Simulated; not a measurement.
Timings for CH9GeNOSi2: r²SCAN, CCSD(T) and more

CH9GeNOSi2 (SMILES O=C[SiH2][N]([SiH3])[GeH3]) has 15 atoms, and is taken here as neutral and with spin multiplicity 1. A run at the CCSD(T)/def2-SVP level (155 basis functions) finished in 1.8 min, on 2 threads of an Intel Xeon at 2.5 GHz (Skylake/Cascade Lake). Every run below took under five minutes.

Neighbour distances include: Ge–N 1.89 Å, Si–N 1.73 to 1.75 Å, Si–C 1.93 Å, C–O 1.21 Å. Single points, computed with an electronic-structure code. Hardware for each run: 2 threads of an Intel Xeon at 2.5 GHz (Skylake/Cascade Lake).

Method   Basis                       Energy (hartree)  Correlation energy (hartree)  Wall time  Notes
MP2      def2-TZVPP (351 functions)  −2826.88505       −1.10696                      50 s       22 frozen orbitals
CCSD(T)  def2-SVP (155 functions)    −2826.10328       −1.00216                      1.8 min    22 frozen orbitals

No ratio is drawn from the two times, since the runs differ in settings.

Another geometry was used too. Neighbour distances include: Ge–N 1.83 Å, Si–N 1.71 to 1.77 Å, Si–C 1.90 Å, C–O 1.20 Å. Single point, run with an electronic-structure code. Settings: def2-SVP (155 functions); no search from other starts. r²SCAN-D4 took 7.2 s on 2 threads of an Intel Xeon at 2.5 GHz (Skylake/Cascade Lake). Result: energy −2828.76427 hartree, HOMO–LUMO gap 3.40 eV.

The CCSD(T)/def2-SVP run was launched with:
    dft run input.yaml --threads 2 --pin off --max-ram 5220MiB --events-out events.jsonl --progress --plain --runs-dir runs

Times are wall-clock times, each measured once on a host shared with other jobs, which makes it rough. The program was a development build of December 2026, and later builds may differ in speed. Unless noted, its times include a search for a lower state from other starts. Results belong to these settings; their convergence is not shown here.
